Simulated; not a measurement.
# SnN3H4: results and run times by method

SnN3H4 (SMILES [N]=[N][SnH-][NH3+]) has 8 atoms, and is taken here as neutral and with spin multiplicity 2. A run at the r²SCAN-D4/def2-SVP level (88 basis functions) finished in 7.3 s, on 2 threads of an Intel Xeon at 2.5 GHz (Skylake/Cascade Lake). Every run below took under ten seconds.

Neighbour distances: Sn–N 2.32 to 2.45 Å, N–N 1.15 Å, Sn–H 1.84 Å, N–H 1.01 to 1.03 Å. Single points, computed with an electronic-structure code. Settings: unrestricted. Hardware for each run: 2 threads of an Intel Xeon at 2.5 GHz (Skylake/Cascade Lake).

| Method | Basis | Energy (hartree) | Wall time | Notes |
| --- | --- | --- | --- | --- |
| r²SCAN-D4 | def2-SVP (88 functions) | −380.79900 | 7.3 s | no search from other starts; core potential |
| HF | STO-3G (46 functions) | −6126.78843 | 4.5 s |  |

No cost ratio is given, since the runs differ in settings.

The r²SCAN-D4/def2-SVP run was launched with `dft run input.yaml --threads 2 --pin off --max-ram 4350MiB --events-out events.jsonl --progress --plain --runs-dir runs`.

Each time is the wall time of a single run on a host shared with other jobs, which makes it rough. The program was a development build of December 2026, and later builds may differ in speed. Unless noted, its times include a search for a lower state from other starts. Results belong to these settings; their convergence is not shown here.
